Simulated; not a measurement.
# C5H10FN at 2 levels of theory: results, times and hardware

C5H10FN (SMILES CC(C)=NCCF) has 17 atoms, and is taken here as neutral and with spin multiplicity 1. A run at the r²SCAN-D4/def2-SVP level (148 basis functions) needed 1.9 s, on 4 threads of an Arm Neoverse V1. Every run below took under ten seconds.

Neighbour distances: C–F 1.38 Å, C–N 1.26 to 1.44 Å, C–C 1.50 to 1.53 Å, C–H 1.09 to 1.10 Å. Single points, run with an electronic-structure code. Hardware for each run: 4 threads of an Arm Neoverse V1.

| Method | Basis | Energy (hartree) | Wall time | Notes |
| --- | --- | --- | --- | --- |
| r²SCAN-D4 | def2-SVP (148 functions) | −350.66576 | 1.9 s | no search from other starts |
| HF | STO-3G (45 functions) | −344.60069 | 0.18 s |  |

No ratio is drawn from the two times, since the runs differ in settings.

The r²SCAN-D4/def2-SVP run was launched with `dft run input.yaml --threads 4 --pin off --max-ram 7830MiB --events-out events.jsonl --progress --plain --runs-dir runs`.

Times are wall-clock times, each measured once on a host shared with other jobs, which makes it rough. The program was a development build of December 2026, and later builds may differ in speed. Unless noted, its times include a search for a lower state from other starts. Results belong to these settings; their convergence is not shown here.
